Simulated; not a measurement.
# C4H5ClGeO2 at 3 levels of theory: results, times and hardware

C4H5ClGeO2 (SMILES O=C1C=[C](Cl)[GeH2][CH2]O1) has 13 atoms, and is taken here as neutral and with spin multiplicity 1. A run at the CCSD(T)/def2-SVP level (159 basis functions) finished in 68 s, on 4 threads of an Arm Neoverse V1. Every run below took under five minutes.

Neighbour distances include: Ge–C 1.96 to 1.98 Å, C–Cl 1.74 Å, C–O 1.20 to 1.43 Å, C–C 1.34 to 1.50 Å. Single points, computed with an electronic-structure code. Each run used 4 threads of an Arm Neoverse V1.
- MP2 (def2-TZVPP, 346 functions; 20 frozen orbitals): 18 s; energy −2840.60746 hartree, correlation energy −1.53401 hartree
- CCSD(T) (def2-SVP, 159 functions; 20 frozen orbitals): 68 s; energy −2839.62371 hartree, correlation energy −1.32898 hartree

No ratio is drawn from the two times, since the runs differ in settings.

Another geometry was used too. Neighbour distances include: Ge–C 1.95 to 1.99 Å, C–Cl 1.72 Å, C–O 1.20 to 1.42 Å, C–C 1.33 to 1.48 Å. Single point, run with an electronic-structure code. Settings: def2-SVP (159 functions); no search from other starts. r²SCAN-D4 took 3.3 s on 4 threads of an Arm Neoverse V1. Result: energy −2842.22838 hartree.

The CCSD(T)/def2-SVP run was launched with `dft run input.yaml --threads 4 --pin off --max-ram 7830MiB --events-out events.jsonl --progress --plain --runs-dir runs`.

Each time is the wall time of a single run on a shared host, where other jobs can slow it. The times of the program are those of a development build of December 2026. Unless noted, its times include a search for a lower state from other starts. The results hold for the settings shown, and need not be converged.
